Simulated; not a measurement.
# How long does r²SCAN take for BaMg2Si2?

The system is a crystal of composition BaMg2Si2. A relaxation of cell and atoms at the r²SCAN level (5 atoms, 12×12×12 k mesh) needed 82 s, on 1 thread of an Intel Xeon 6975P-C (Granite Rapids).

Starting cell: 5 atoms, space group I4/mmm, edges of 6.417 Å, angles of 137.4°, 137.4° and 61.8°, 23.93 Å³ per atom. Relaxations of cell and atoms, computed with an electronic-structure code. Settings: a 12×12×12 k mesh; no spin polarisation.
- PBE (plane waves to 420 eV with PAW): 84 s on 1 thread of an Arm Neoverse V1; relaxed volume 23.95 Å³/atom, no gap
- r²SCAN (plane waves to 500 eV with PAW): 82 s on 1 thread of an Intel Xeon 6975P-C (Granite Rapids); relaxed volume 23.82 Å³/atom, no gap

No ratio is drawn from the two times, since the runs differ in hardware and settings.

The r²SCAN run was launched with `dft run input.yaml --threads 1 --pin off --max-ram 2560MiB --backend cpu --events-out ev --progress --plain --runs-dir out`.

Each time is the wall time of a single run on a host shared with other jobs, which makes it rough. The times of the program are those of a development build of December 2026. Results belong to these settings; their convergence is not shown here.
